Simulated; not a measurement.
# Timings for GeNH2O: HF and r²SCAN

GeNH2O (SMILES [NH+]1=[Ge-][OH+]1) has 5 atoms, and is taken here with a charge of +1 and with spin multiplicity 1. A run at the r²SCAN-D4/def2-SVP level (70 basis functions) needed 1.4 s, on 1 thread of an Intel Xeon 6975P-C (Granite Rapids). Every run below took under ten seconds.

Neighbour distances include: Ge–O 2.13 Å, Ge–N 1.78 Å, N–O 1.46 Å, O–H 0.98 Å. Single points, computed with an electronic-structure code. Each one ran with 1 thread of an Intel Xeon 6975P-C (Granite Rapids).
- r²SCAN-D4 (def2-SVP, 70 functions; no search from other starts): 1.4 s; energy −2207.39428 hartree, HOMO–LUMO gap 3.88 eV
- HF (STO-3G, 30 functions): 0.20 s; energy −2180.26506 hartree

No ratio is drawn from the two times, since the runs differ in settings.

The r²SCAN-D4/def2-SVP run was launched with `dft run input.yaml --threads 1 --pin off --max-ram 2610MiB --events-out events.jsonl --progress --plain --runs-dir runs`.

Each time is the wall time of a single run on a host shared with other jobs, which makes it rough. The times of the program are those of a development build of December 2026. Unless noted, its times include a search for a lower state from other starts. Results belong to these settings; their convergence is not shown here.
